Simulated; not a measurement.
# What HF and r²SCAN cost for C3H8Ga

C3H8Ga has 12 atoms, and is taken here with a charge of +1 and with spin multiplicity 1. A run at the r²SCAN-D4/def2-SVP level (114 basis functions) needed 1.4 s, on 2 threads of an Intel Xeon at 2.7 GHz. Every run below took under ten seconds.

Neighbour distances: Ga–C 2.03 Å, C–C 1.34 Å, Ga–H 1.57 Å, C–H 1.08 to 1.09 Å. No bond of normal length joins C2H4 and CH4Ga, which come within 2.57 Å. Single points, run with an electronic-structure code. Each run used 2 threads of an Intel Xeon at 2.7 GHz.

| Method | Basis | Energy (hartree) | Wall time | Notes |
| --- | --- | --- | --- | --- |
| r²SCAN-D4 | def2-SVP (114 functions) | −2043.26729 | 1.4 s | no search from other starts |
| HF | STO-3G (41 functions) | −2017.51127 | 0.30 s |  |

No cost ratio is given, since the runs differ in settings.

The r²SCAN-D4/def2-SVP run was launched with `dft run input.yaml --threads 2 --pin off --max-ram 4350MiB --events-out events.jsonl --progress --plain --runs-dir runs`.

Times are wall-clock times, each measured once on a host shared with other jobs, which makes it rough. The program was a development build of December 2026, and later builds may differ in speed. Unless noted, its times include a search for a lower state from other starts. Results belong to these settings; their convergence is not shown here.
